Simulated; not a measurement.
How long does CCSD(T) take for Bi3Te2?

Bi3Te2 has 5 atoms, and is taken here with a charge of −1 and with spin multiplicity 1. A run at the CCSD(T)/def2-SVPD level (166 basis functions) took 51 s, on 4 threads of an Intel Xeon 6975P-C (Granite Rapids), building on an earlier run. Every run below took under a minute.

Neighbour distances: Bi–Bi 2.95 to 3.04 Å, Bi–Te 2.90 to 3.10 Å. Single points, computed with an electronic-structure code. Settings: no search from other starts; core potential; started from an earlier run. Each one ran with 4 threads of an Intel Xeon 6975P-C (Granite Rapids).

Method        Basis                       Energy (hartree)  Correlation energy (hartree)  HOMO–LUMO gap (eV)  Wall time  Notes
PBE-D4        def2-TZVPD (286 functions)  −1180.34349       –                             0.77                3.9 s      also forces
revPBE-D4     def2-TZVPD (286 functions)  −1180.58871       –                             0.79                3.3 s
r²SCAN-D4     def2-TZVPD (286 functions)  −1180.75754       –                             1.00                5.5 s
CAM-B3LYP-D4  def2-TZVPD (286 functions)  −1180.13535       –                             3.64                10 s
PBE0-D4       def2-TZVPD (286 functions)  −1180.28472       –                             1.98                12 s
r²SCAN0-D4    def2-TZVPD (286 functions)  −1180.52345       –                             2.12                9.5 s
MP2           def2-TZVPD (286 functions)  −1177.15932       −2.25299                      –                   13 s       20 frozen orbitals
CCSD(T)       def2-SVPD (166 functions)   −1175.53943       −0.66937                      –                   51 s       20 frozen orbitals

No ratio to PBE-D4/def2-TZVPD is drawn for the higher levels, since the runs differ in settings.

The CCSD(T)/def2-SVPD run was launched with:
    dft run in.yaml --threads 4 --pin off --events-out ev --progress --plain --max-ram 4787MiB

Times are wall-clock times, each measured once on a shared host, where other jobs can slow it. The times of the program are those of a development build of December 2026. Results belong to these settings; their convergence is not shown here.
